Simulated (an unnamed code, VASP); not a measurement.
# YSeF: PBEsol and r²SCAN

The system is a crystal of composition YSeF. A relaxation of cell and atoms at the r²SCAN+rVV10 level (6 atoms, 6×6×4 k mesh) took 1.8 min in the unnamed code, on 2 threads of an Arm Neoverse V2.

Starting cell: 6 atoms, space group Pmmn, edges of 4.013, 4.127 and 8.858 Å, angles of 90°, 24.45 Å³ per atom. Relaxation of cell and atoms, computed with the unnamed code. Settings: plane waves to 500 eV with PAW; a 6×6×4 k mesh; no spin polarisation. r²SCAN+rVV10 took 1.8 min on 2 threads of an Arm Neoverse V2. Result: relaxed volume 24.62 Å³/atom, gap 2.06 eV.

The cell is the same as at the start above. Single point with forces and stress, computed with VASP 6.6.1. Settings: plane waves to 600 eV with PAW (F, Se, Y_sv); a 6×6×2 k mesh; no spin polarisation; PBEsol. Result: gap 1.63 eV, pressure −0.1 GPa, largest force 0.017 eV/Å.

The r²SCAN+rVV10 run was launched with `dft run input.yaml --threads 2 --pin off --max-ram 2211MiB --backend cpu --events-out ev --progress --plain --runs-dir out`.

Times are wall-clock times, each measured once on a host shared with other jobs, which makes it rough. The times of the unnamed code are those of a development build of December 2026. Gaps are read on the k mesh, which can miss the band edges. The results hold for the settings shown, and need not be converged.
